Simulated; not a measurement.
CInOSi at 4 levels of theory: results, times and hardware

CInOSi (SMILES [Si]#C[O][In]) has 4 atoms, and is taken here as neutral and with spin multiplicity 2. A run at the CCSD(T)/def2-SVP level (72 basis functions) finished in 11 s, on 1 thread of an Intel Xeon 6975P-C (Granite Rapids).

Neighbour distances: In–O 2.17 Å, Si–C 1.73 Å, C–O 1.24 Å. Single points, run with an electronic-structure code. Settings: unrestricted; core potential. Hardware for each run: 1 thread of an Intel Xeon 6975P-C (Granite Rapids).

Method   Basis                       Energy (hartree)  Correlation energy (hartree)  Dipole (D)  Wall time  Notes
PBE0     def2-TZVPD (176 functions)  −592.69461        –                             7.18        17 s       also forces
MP2      def2-TZVPP (154 functions)  −591.57304        −0.71121                      –           33 s       11 frozen orbitals
CCSD(T)  def2-SVP (72 functions)     −591.10137        −0.48160                      –           11 s       11 frozen orbitals

No ratio to PBE0/def2-TZVPD is drawn for MP2/def2-TZVPP or CCSD(T)/def2-SVP, since the runs differ in settings. ⟨S²⟩ of the unrestricted determinant reaches 1.09, against 0.75 for a pure spin state. The T1 diagnostic reaches 0.048, so coupled cluster is less dependable here than usual.

Another geometry was used too. Neighbour distances: In–O 1.96 Å, Si–C 1.73 Å, C–O 1.31 Å. Single point, run with an electronic-structure code. Settings: def2-SVP (72 functions); unrestricted; no search from other starts; core potential. r²SCAN-D4 took 4.2 s on 1 thread of an Intel Xeon 6975P-C (Granite Rapids). Result: energy −592.66960 hartree.

The CCSD(T)/def2-SVP run was launched with:
    dft run input.yaml --threads 1 --pin off --max-ram 2610MiB --events-out events.jsonl --progress --plain --runs-dir runs

Times are wall-clock times, each measured once on a host shared with other jobs, which makes it rough. The times of the program are those of a development build of December 2026. Unless noted, its times include a search for a lower state from other starts. Results belong to these settings; their convergence is not shown here.
